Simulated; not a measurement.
# Timings for Hf3H12O12: PBE, RPA@PBE and more

Hf3H12O12 has 27 atoms, and is taken here as neutral and with spin multiplicity 1. A run at the RPA@PBE/def2-TZVP level (564 basis functions) took 8.1 s, on one NVIDIA H100 GPU and 2 threads of an AMD EPYC 7R13 (Zen 3), building on an earlier run.

Neighbour distances: Hf–Hf 3.43 to 3.81 Å, Hf–O 1.94 to 2.20 Å, O–H 0.97 to 1.02 Å. No bond of normal length joins Hf3H10O11 and H2O, which come within 1.60 Å. Single points, run with an electronic-structure code. Settings: def2-TZVP (564 functions); no search from other starts; core potential; started from an earlier run. Hardware for each run: one NVIDIA H100 GPU and 2 threads of an AMD EPYC 7R13 (Zen 3).
- PBE-D4 (density fitting): 3.1 s; energy −1054.43002 hartree, HOMO–LUMO gap 5.05 eV
- r²SCAN-D4 (density fitting; also forces): 5.5 s; energy −1054.95631 hartree, HOMO–LUMO gap 5.87 eV, dipole 5.18 D
- PBE0-D4 (density fitting): 2.6 s; energy −1054.30300 hartree, HOMO–LUMO gap 7.41 eV
- MP2 (12 frozen orbitals): 4.9 s; energy −1052.90012 hartree, correlation energy −3.81239 hartree
- RPA@PBE (12 frozen orbitals): 8.1 s; energy −1054.48308 hartree, correlation energy −5.64726 hartree

No ratio to PBE-D4 is drawn for the higher levels, because of different settings or a start from an earlier run.

The RPA@PBE run was launched with `dft run in.yaml --threads 2 --pin off --events-out ev --progress --plain --max-ram 22528MiB --backend cuda --devices 0, --max-vram 18GiB`.

Times are wall-clock times, each measured once on a shared host, where other jobs can slow it. Other jobs may have used the GPU too. The times of the program are those of a development build of December 2026. The results hold for the settings shown, and need not be converged.
